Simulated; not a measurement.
# C2H3AlN at 2 levels of theory: results, times and hardware

C2H3AlN (SMILES [CH]1[CH]2[NH][Al]12) has 7 atoms, and is taken here as neutral and with spin multiplicity 2. A run at the r²SCAN-D4/def2-SVP level (75 basis functions) took 4.2 s, on 1 thread of an Arm Neoverse V2. Every run below took under ten seconds.

Neighbour distances include: Al–N 1.84 Å, Al–C 1.98 to 2.24 Å, C–N 1.39 Å, C–C 1.35 Å. Single points, run with an electronic-structure code. Settings: unrestricted. Each run used 1 thread of an Arm Neoverse V2.
- r²SCAN-D4 (def2-SVP, 75 functions; no search from other starts): 4.2 s; energy −374.85197 hartree
- HF (STO-3G, 27 functions): 0.38 s; energy −369.20491 hartree

No ratio is drawn from the two times, since the runs differ in settings. ⟨S²⟩ of the unrestricted determinant reaches 1.13, against 0.75 for a pure spin state.

The r²SCAN-D4/def2-SVP run was launched with `dft run input.yaml --threads 1 --pin off --max-ram 2610MiB --events-out events.jsonl --progress --plain --runs-dir runs`.

Each time is the wall time of a single run on a shared host, where other jobs can slow it. The times of the program are those of a development build of December 2026. Unless noted, its times include a search for a lower state from other starts. The results hold for the settings shown, and need not be converged.
